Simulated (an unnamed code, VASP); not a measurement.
# How long does G₀W₀@r²SCAN take for BaHfO3?

The system is a crystal of composition BaHfO3. A run at the G₀W₀@r²SCAN level (5 atoms, 4×4×4 k mesh) finished in 15 min in VASP, with 1 MPI rank on an Intel Xeon.

Cell: 5 atoms, space group Pm-3m, edges of 4.177 Å, angles of 90°, 14.58 Å³ per atom. Single points, run with VASP 6.6.1.

| Method | Basis | k mesh | Gap (eV) | Pressure (GPa) | Wall time | Hardware | Notes |
| --- | --- | --- | --- | --- | --- | --- | --- |
| PBE+SOC | PAW (Ba_sv, Hf_pv, O), 520 eV | 6×6×6 | – | 2.9 | 3.0 min | 1 MPI rank, Intel Xeon Platinum 8488C (Sapphire Rapids) | noncollinear spin; also populations |
| r²SCAN+SOC | PAW (Ba_sv, Hf_pv, O), 520 eV | 6×6×6 | – | −0.6 | 6.6 min | 1 MPI rank, Intel Xeon Platinum 8488C (Sapphire Rapids) | noncollinear spin; also populations |
| HSE06 | PAW (Ba_sv, Hf_pv, O), 520 eV | 4×4×4 | 5.05 | −1.5 | 37 min | 1 MPI rank, AMD EPYC 7R43 (Zen 3) | PRECFOCK = Fast; no spin polarisation |
| PBE0 | PAW (Ba_sv, Hf_pv, O), 520 eV | 4×4×4 | 5.81 | −1.6 | 14 min | 1 MPI rank, AMD EPYC 7R13 (Zen 3) | PRECFOCK = Fast; no spin polarisation |
| G₀W₀@r²SCAN | PAW (Ba_sv_GW, Hf_sv_GW, O_GW), 500 eV | 4×4×4 | 5.22 | – | 15 min | 1 MPI rank, Intel Xeon | 210 bands; screening to 60 eV; PRECFOCK = Fast; no spin polarisation |

No ratio to PBE+SOC is drawn for the higher levels, because of different hardware or settings or possibly different loads on the hosts. The 5.22 eV of G₀W₀@r²SCAN is a quasiparticle gap; its starting point has 4.16 eV. The times of r²SCAN+SOC, HSE06 and PBE0 include a first step with PBE, which took 92 s, 25 s and 13 s. Of the 15 min for G₀W₀@r²SCAN, the GW step itself took 10 min.

The cell is the same as above. Single points with forces and stress, computed with the unnamed code. Settings: no spin polarisation.

| Method | Basis | k mesh | Gap (eV) | Pressure (GPa) | Hardware | Notes |
| --- | --- | --- | --- | --- | --- | --- |
| PBE | PAW, 420 eV | 4×4×4 | 3.66 | 3.4 | 4 threads, Arm Neoverse V1 | also fields on a grid |
| r²SCAN | PAW, 500 eV | 6×6×6 | 4.19 | 0.0 | 2 threads, AMD EPYC 7R13 (Zen 3) | also bands on a path |
| PBE0 | PAW, 420 eV | 4×4×4 | 5.93 | −0.3 | 1 × NVIDIA H100 + 2 threads, AMD EPYC 7R13 (Zen 3) | also bands on a path |

No ratio to PBE is drawn for r²SCAN or PBE0, since the runs differ in hardware and settings. The gap is 2.27 eV wider with PBE0 than with PBE.

Starting cell: 5 atoms, edges of 4.170 Å, angles of 90°, 14.50 Å³ per atom. Relaxations of cell and atoms, run with VASP 6.6.1. Settings: no spin polarisation.

| Method | Basis | k mesh | Relaxed volume (Å³/atom) | Gap (eV) | Wall time | Hardware |
| --- | --- | --- | --- | --- | --- | --- |
| PBEsol | PAW (Ba_sv, Hf_pv, O), 720 eV | 8×8×8 | 14.33 | 3.50 | 11 min | 4 MPI ranks, Intel Xeon Platinum 8259CL (Cascade Lake) |
| r²SCAN | PAW (Ba_sv, Hf_pv, O), 660 eV | 6×6×6 | 14.50 | 4.13 | 17 min | 1 MPI rank, Intel Xeon |

No cost ratio is given, since the runs differ in hardware and settings. The time of r²SCAN includes a first relaxation with PBE, which took 4.5 min.

Each step of the G₀W₀@r²SCAN run was launched with `mpirun -np 1 vasp_std > vasp.out`.

Each time is the wall time of a single run on a host shared with other jobs, which makes it rough. The unnamed code was a development build of December 2026. Gaps are read on the k mesh, which can miss the band edges. The results hold for the settings shown, and need not be converged.
